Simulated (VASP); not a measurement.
# What PBE and r²SCAN cost for CoBr4

The system is a crystal of composition CoBr4. A run at the r²SCAN level (5 atoms, 6×6×6 k mesh) needed 13 min in VASP, with 1 MPI rank on an AMD EPYC (Zen 5).

Cell: 5 atoms, space group P-43m, edges of 6.109 Å, angles of 90°, 45.60 Å³ per atom. Single points with forces, stress and populations, computed with VASP 6.6.1. Settings: plane waves to 520 eV with PAW (Br, Co); a 6×6×6 k mesh; spin-polarised.
- PBE: 5.8 min with 1 MPI rank on an AMD EPYC 7R13 (Zen 3); gap 0.28 eV, pressure 0.0 GPa, largest force 0.000 eV/Å, net moment 5.00 μB
- r²SCAN (also fields on a grid): 13 min with 1 MPI rank on an AMD EPYC (Zen 5); gap 0.53 eV, pressure −0.8 GPa, largest force 0.226 eV/Å, net moment 5.00 μB

No cost ratio is given, since the runs differ in hardware and settings. The gap is 0.25 eV wider with r²SCAN than with PBE. The time of r²SCAN includes a first step with PBE, which took 3.4 min.

Each step of the r²SCAN run was launched with `mpirun -np 1 vasp_std > vasp.out`.

Each time is the wall time of a single run on a shared host, where other jobs can slow it. Gaps are read on the k mesh, which can miss the band edges. Results belong to these settings; their convergence is not shown here.
